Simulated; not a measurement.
# Timings for C5H6N2Si: r²SCAN, CCSD(T) and more

C5H6N2Si (SMILES N#CC1=CC([SiH3])N=C1) has 14 atoms, and is taken here as neutral and with spin multiplicity 1. A run at the CCSD(T)/def2-SVP level (146 basis functions) took 34 s, on 4 threads of an Arm Neoverse V1. Every run below took under a minute.

Neighbour distances include: Si–C 1.94 Å, C–N 1.17 to 1.44 Å, C–C 1.37 to 1.47 Å, Si–H 1.49 Å. Single points, run with an electronic-structure code. Hardware for each run: 4 threads of an Arm Neoverse V1.

| Method | Basis | Energy (hartree) | Correlation energy (hartree) | Wall time | Notes |
| --- | --- | --- | --- | --- | --- |
| MP2 | def2-TZVPP (343 functions) | −592.03178 | −1.29334 | 12 s | 12 frozen orbitals |
| CCSD(T) | def2-SVP (146 functions) | −591.45565 | −1.15956 | 34 s | 12 frozen orbitals |

No cost ratio is given, since the runs differ in settings.

Another geometry was used too. Neighbour distances include: Si–C 1.95 Å, C–N 1.15 to 1.41 Å, C–C 1.37 to 1.45 Å, Si–H 1.46 to 1.47 Å. Single point, computed with an electronic-structure code. Settings: def2-SVP (146 functions); no search from other starts. r²SCAN-D4 took 2.4 s on 4 threads of an Arm Neoverse V1. Result: energy −592.56650 hartree.

The CCSD(T)/def2-SVP run was launched with `dft run input.yaml --threads 4 --pin off --max-ram 7830MiB --events-out events.jsonl --progress --plain --runs-dir runs`.

Each time is the wall time of a single run on a host shared with other jobs, which makes it rough. The program was a development build of December 2026, and later builds may differ in speed. Unless noted, its times include a search for a lower state from other starts. The results hold for the settings shown, and need not be converged.
